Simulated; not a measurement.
# The cost of calculations on Nb2S4

Nb2S4 has 6 atoms, and is taken here as neutral and with spin multiplicity 1. A run at the CCSD(T)/def2-SVP level (134 basis functions) took 46 s, on 4 threads of an Arm Neoverse V2, building on an earlier run. Every run below took under a minute.

Neighbour distances: Nb–Nb 2.50 Å, Nb–S 2.28 to 2.47 Å, S–S 2.14 Å. Single points, computed with an electronic-structure code. Settings: no search from other starts; core potential; started from an earlier run. Each run used 4 threads of an Arm Neoverse V2.

| Method | Basis | Energy (hartree) | Correlation energy (hartree) | HOMO–LUMO gap (eV) | Dipole (D) | Wall time | Notes |
| --- | --- | --- | --- | --- | --- | --- | --- |
| PBE-D4 | def2-TZVP (228 functions) | −1706.37151 | – | 0.90 | 5.11 | 4.6 s | also forces |
| B97M-V | def2-TZVP (228 functions) | −1706.57287 | – | 1.15 | – | 15 s |  |
| r²SCAN-D4 | def2-TZVP (228 functions) | −1706.92913 | – | 1.21 | – | 10 s |  |
| HF | def2-TZVP (228 functions) | −1703.01354 | – | 7.33 | – | 13 s |  |
| PBE0-D4 | def2-TZVP (228 functions) | −1706.39047 | – | 2.65 | – | 8.5 s |  |
| r²SCANh-D4 | def2-TZVP (228 functions) | −1706.87295 | – | 1.87 | – | 12 s |  |
| MP2 | def2-TZVP (228 functions) | −1704.53711 | −1.52355 | – | – | 18 s | 20 frozen orbitals |
| CCSD(T) | def2-SVP (134 functions) | −1703.67526 | −1.25013 | – | – | 46 s | 20 frozen orbitals |

No ratio to PBE-D4/def2-TZVP is drawn for the higher levels, since the runs differ in settings. The T1 diagnostic reaches 0.059, so coupled cluster is less dependable here than usual.

The CCSD(T)/def2-SVP run was launched with `dft run in.yaml --threads 4 --pin off --events-out ev --progress --plain --max-ram 4787MiB`.

Each time is the wall time of a single run on a host shared with other jobs, which makes it rough. The times of the program are those of a development build of December 2026. The results hold for the settings shown, and need not be converged.
